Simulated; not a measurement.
# How long does PBE0 take for C2H7B?

C2H7B has 10 atoms, and is taken here with a charge of −1 and with spin multiplicity 2. A run at the PBE0/def2-TZVPD level (174 basis functions) needed 7.5 s, on 2 threads of an Arm Neoverse V1.

Neighbour distances: B–C 1.56 Å, C–H 1.10 to 1.11 Å, B–H 1.21 Å. Single points with forces, run with an electronic-structure code. Settings: unrestricted; no search from other starts.

| Method | Basis | Energy (hartree) | Wall time | Hardware |
| --- | --- | --- | --- | --- |
| RPBE | 6-31++G** (96 functions) | −105.26782 | 7.5 s | 2 threads, Arm Neoverse V1 |
| r²SCAN-D4 | def2-SVP (77 functions) | −105.06720 | 5.5 s | 4 threads, AMD EPYC 7R43 (Zen 3) |

No cost ratio is given, since the runs differ in hardware and settings.

Another geometry was used too. Neighbour distances: B–C 1.56 Å, C–H 1.09 to 1.10 Å, B–H 1.20 Å. Single point, run with an electronic-structure code. Settings: def2-TZVPD (174 functions); unrestricted; no search from other starts. PBE0 took 7.5 s on 2 threads of an Arm Neoverse V1. Result: energy −105.13316 hartree.

The PBE0/def2-TZVPD run was launched with `dft run input.yaml --threads 2 --pin off --max-ram 4350MiB --events-out events.jsonl --progress --plain --runs-dir runs`.

Times are wall-clock times, each measured once on a shared host, where other jobs can slow it. The times of the program are those of a development build of December 2026. The results hold for the settings shown, and need not be converged.
